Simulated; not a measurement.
C7H5FO: results and run times by method

C7H5FO (SMILES O=C(F)c1ccccc1) has 14 atoms, and is taken here as neutral and with spin multiplicity 3, which need not be its ground state. A run at the PBE0/def2-SVPD level (226 basis functions) took 31 s, on 4 threads of an Arm Neoverse V1. Every run below took under a minute.

Neighbour distances: C–F 1.34 Å, C–O 1.19 Å, C–C 1.39 to 1.48 Å, C–H 1.09 Å. Single point, run with an electronic-structure code. Settings: def2-SVPD (226 functions); unrestricted. PBE0 took 31 s on 4 threads of an Arm Neoverse V1. Result: energy −443.90322 hartree.

Another geometry was used too. Neighbour distances: C–F 1.37 Å, C–O 1.18 Å, C–C 1.38 to 1.46 Å, C–H 1.08 Å. Single point, run with an electronic-structure code. Settings: def2-SVP (151 functions); unrestricted; no search from other starts. r²SCAN-D4 took 5.1 s on 4 threads of an Arm Neoverse V1. Result: energy −444.13924 hartree.

The PBE0/def2-SVPD run was launched with:
    dft run input.yaml --threads 4 --pin off --max-ram 7830MiB --events-out events.jsonl --progress --plain --runs-dir runs

Times are wall-clock times, each measured once on a shared host, where other jobs can slow it. The program was a development build of December 2026, and later builds may differ in speed. Unless noted, its times include a search for a lower state from other starts. The results hold for the settings shown, and need not be converged.
